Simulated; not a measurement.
# The cost of calculations on SrS2

SrS2 has 3 atoms, and is taken here as neutral and with spin multiplicity 1. A run at the PBE0-D4/def2-TZVPD level (125 basis functions) needed 5.5 s, on 4 threads of an Arm Neoverse V2. Every run below took under ten seconds.

Neighbour distances: Sr–S 2.60 Å. Single points, run with an electronic-structure code. Settings: def2-TZVPD (125 functions); core potential. Each run used 4 threads of an Arm Neoverse V2.
- PBE-D4 (no search from other starts; started from an earlier run): 0.85 s; energy −826.76537 hartree
- r²SCAN-D4 (no search from other starts; started from an earlier run): 2.0 s; energy −827.05423 hartree
- PBE0-D4: 5.5 s; energy −826.79659 hartree, HOMO–LUMO gap 1.33 eV

No ratio to PBE-D4 is drawn for r²SCAN-D4 or PBE0-D4, because of different settings or a start from an earlier run.

The PBE0-D4 run was launched with `dft run in.yaml --threads 4 --pin off --events-out ev --progress --plain --max-ram 3916MiB`.

Each time is the wall time of a single run on a host shared with other jobs, which makes it rough. The program was a development build of December 2026, and later builds may differ in speed. Unless noted, its times include a search for a lower state from other starts. The results hold for the settings shown, and need not be converged.
